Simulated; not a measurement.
# Timings for ZrNH5SOF2: PBE and PBE0

ZrNH5SOF2 has 11 atoms, and is taken here as neutral and with spin multiplicity 1. A geometry optimisation at the PBE0/def2-SVP level (130 basis functions) took 1.8 min, on 4 threads of an Intel Xeon Platinum 8259CL (Cascade Lake).

Neighbour distances at the start include: Zr–F 1.91 Å, Zr–O 1.91 Å, Zr–N 2.16 Å, S–H 1.35 to 1.38 Å. No bond of normal length joins ZrNH3OF2 and H2S, which come within 2.26 Å. Geometry optimisation, computed with an electronic-structure code. Settings: def2-SVP (130 functions); core potential. PBE0 took 1.8 min on 4 threads of an Intel Xeon Platinum 8259CL (Cascade Lake). Result: energy −777.32448 hartree, dipole 4.79 D.

Neighbour distances at the start include: Zr–F 1.92 to 1.93 Å, Zr–O 2.03 Å, Zr–N 2.03 Å, S–H 1.36 to 1.39 Å. No bond of normal length joins ZrNH3OF2 and H2S, which come within 2.21 Å. Geometry optimisation, run with an electronic-structure code. Settings: def2-SVP (130 functions); core potential. PBE-D4 took 21 s on 4 threads of an Arm Neoverse V1. Result: energy −777.33073 hartree, dipole 2.66 D.

The PBE0 run was launched with `dft run input.yaml --threads 4 --pin off --max-ram 5120MiB --backend cpu --events-out ev --progress --plain --runs-dir out`.

Each time is the wall time of a single run on a host shared with other jobs, which makes it rough. The times of the program are those of a development build of December 2026. Unless noted, its times include a search for a lower state from other starts. The results hold for the settings shown, and need not be converged.
